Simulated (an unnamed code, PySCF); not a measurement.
# The cost of calculations on C3H8Si

C3H8Si (SMILES C=C(C)[SiH3]) has 12 atoms, and is taken here as neutral and with spin multiplicity 1. A run at the CCSD(T)/def2-TZVPP level (247 basis functions) needed 3.9 min in the unnamed code, on 2 threads of an Intel Xeon Platinum 8375C (Ice Lake).

Neighbour distances: Si–C 1.87 Å, C–C 1.33 to 1.50 Å, Si–H 1.49 Å, C–H 1.09 Å. Single points, computed with the unnamed code. Hardware for each run: 2 threads of an Intel Xeon Platinum 8375C (Ice Lake).

| Method | Basis | Energy (hartree) | Correlation energy (hartree) | HOMO–LUMO gap (eV) | Dipole (D) | Wall time | Notes |
| --- | --- | --- | --- | --- | --- | --- | --- |
| LDA | def2-TZVPP (247 functions) | −406.33850 | – | 5.21 | – | 2.0 s |  |
| BLYP-D4 | def2-TZVPP (247 functions) | −408.59558 | – | 5.26 | – | 3.0 s |  |
| B97M-V | def2-TZVPP (247 functions) | −408.57993 | – | 5.72 | – | 9.5 s |  |
| r²SCAN-D4 | def2-TZVPP (247 functions) | −408.54666 | – | 5.68 | 0.82 | 5.5 s | also forces |
| BHLYP-D4 | def2-TZVPP (247 functions) | −408.58456 | – | 9.45 | – | 3.7 s |  |
| HSE06-D4 | def2-TZVPP (247 functions) | −408.36699 | – | 6.60 | – | 3.9 s |  |
| PBE0-D4 | def2-TZVPP (247 functions) | −408.38193 | – | 7.38 | – | 3.7 s |  |
| PBE-QIDH | def2-TZVPP (247 functions) | −408.27293 | – | – | – | 7.5 s | 8 frozen orbitals |
| MP2 | def2-QZVPP (481 functions) | −407.91316 | −0.67299 | – | – | 29 s | 8 frozen orbitals |
| RPA@PBE | def2-TZVPP (247 functions) | −408.29217 | −1.11221 | – | – | 6.0 s | 8 frozen orbitals |
| CCSD(T) | def2-TZVPP (247 functions) | −407.93756 | −0.71193 | – | – | 3.9 min | 8 frozen orbitals |

On like hardware and at like settings, PBE-QIDH/def2-TZVPP took about 3.8 times as long as LDA/def2-TZVPP, RPA@PBE/def2-TZVPP about 3.1 times and CCSD(T)/def2-TZVPP about 120 times. No ratio to LDA/def2-TZVPP is drawn for r²SCAN-D4/def2-TZVPP or MP2/def2-QZVPP, since the runs differ in settings.

Another geometry was used too. Neighbour distances: Si–C 1.88 Å, C–C 1.34 to 1.50 Å, Si–H 1.49 to 1.50 Å, C–H 1.09 to 1.10 Å. NMR calculations, run with PySCF 2.14.0 (with in-house routines). Settings: density fitting. Hardware for each run: 1 thread of an Arm Neoverse V1.

| Method | Basis | Mean C shielding (ppm) | Mean H shielding (ppm) | HOMO–LUMO gap (eV) | Notes |
| --- | --- | --- | --- | --- | --- |
| KT2 | pcSseg-2 (263 functions) | 81.2 | 27.39 | 5.21 |  |
| PBE0 | pcSseg-1 (115 functions) | 79.8 | 27.48 | 7.38 | also field gradients and fields on a grid |

The CCSD(T)/def2-TZVPP run was launched with `dft run in.yaml --threads 2 --pin off --events-out ev --progress --plain --max-ram 4352MiB`.

Times are wall-clock times, each measured once on a host shared with other jobs, which makes it rough. The unnamed code was a development build of December 2026, and later builds may differ in speed. Unless noted, its times include a search for a lower state from other starts. Results belong to these settings; their convergence is not shown here.
